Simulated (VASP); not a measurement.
# RuBr4: results and run times by method

The system is a crystal of composition RuBr4. A run at the r²SCAN level (5 atoms, 3×3×5 k mesh) finished in 2.0 min in VASP, with 1 MPI rank on an Intel Xeon. Every run below took under five minutes.

Cell: 5 atoms, space group Cmmm, edges of 6.101, 6.101 and 3.778 Å, angles of 90°, 90° and 92.8°, 28.09 Å³ per atom. Single points with forces and stress, computed with VASP 6.6.1. Settings: a 3×3×5 k mesh. Each one ran with 1 MPI rank on an Intel Xeon.
- PBEsol+SOC (plane waves to 500 eV with PAW (Br, Ru_pv); noncollinear spin; also populations): 3.3 min; pressure −1.8 GPa, largest force 0.209 eV/Å
- r²SCAN (plane waves to 550 eV with PAW (Br, Ru_pv); no spin polarisation): 2.0 min; no gap, pressure −0.2 GPa, largest force 0.263 eV/Å

No ratio is drawn from the two times, since the runs differ in settings. The time of r²SCAN includes a first step with PBE, which took 32 s.

Each step of the r²SCAN run was launched with `mpirun -np 1 vasp_std > vasp.out`.

Times are wall-clock times, each measured once on a host shared with other jobs, which makes it rough. The results hold for the settings shown, and need not be converged.
